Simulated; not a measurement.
# The cost of calculations on Na3LiV4O12

The system is a crystal of composition Na3LiV4O12. A run at the r²SCAN level (20 atoms, 4×4×5 k mesh) took 3.6 min, on 1 thread of an Arm Neoverse V2. Every run below took under five minutes.

Cell: 20 atoms, space group C2, edges of 7.092, 7.092 and 5.925 Å, angles of 104.3°, 104.3° and 83.3°, 13.97 Å³ per atom. Single points with forces, stress, populations and field gradients, computed with an electronic-structure code. Settings: a 4×4×5 k mesh; no spin polarisation. Each run used 1 thread of an Arm Neoverse V2.

| Method | Basis | Gap (eV) | Pressure (GPa) | Largest force (eV/Å) | Wall time | Notes |
| --- | --- | --- | --- | --- | --- | --- |
| PBE | PAW, 420 eV | 2.96 | −3.5 | 1.018 | 1.7 min | also fields on a grid |
| r²SCAN | PAW, 500 eV | 3.27 | −7.4 | 1.473 | 3.6 min |  |

No ratio is drawn from the two times, since the runs differ in settings. The forces show that the atoms are well away from equilibrium.

The r²SCAN run was launched with `dft run input.yaml --threads 1 --pin off --max-ram 2560MiB --backend cpu --events-out ev --progress --plain --runs-dir out`.

Times are wall-clock times, each measured once on a host shared with other jobs, which makes it rough. The program was a development build of December 2026, and later builds may differ in speed. Gaps are read on the k mesh, which can miss the band edges. Results belong to these settings; their convergence is not shown here.
